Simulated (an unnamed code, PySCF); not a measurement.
# C2H3Cl2Ga at 2 levels of theory: results, times and hardware

C2H3Cl2Ga (SMILES [CH2+][CH][Ga]([Cl])[Cl]) has 8 atoms, and is taken here with a charge of +1 and with spin multiplicity 2. A run at the ωB97X-D3(BJ)/ma-def2-SVP level (131 basis functions) finished in 13 s in PySCF, on 1 thread of an Arm Neoverse V1.

Neighbour distances: Ga–Cl 2.09 to 2.14 Å, Ga–C 2.04 Å, C–C 1.35 Å, C–H 1.11 Å. Single point, computed with PySCF 2.14.0 (with in-house routines). Settings: ma-def2-SVP (131 functions); unrestricted; density fitting. ωB97X-D3(BJ) took 13 s on 1 thread of an Arm Neoverse V1. Result: energy −2922.42079 hartree.

Another geometry was used too. Neighbour distances: Ga–Cl 2.13 to 2.14 Å, Ga–C 1.93 Å, C–C 1.33 Å, C–H 1.09 Å. Single point with forces, run with the unnamed code. Settings: ANO-RCC-VTZP (213 functions); unrestricted; wPBEh on 4 threads of an Arm Neoverse V2. Result: energy −2944.34813 hartree.

Times are wall-clock times, each measured once on a shared host, where other jobs can slow it. The results hold for the settings shown, and need not be converged.
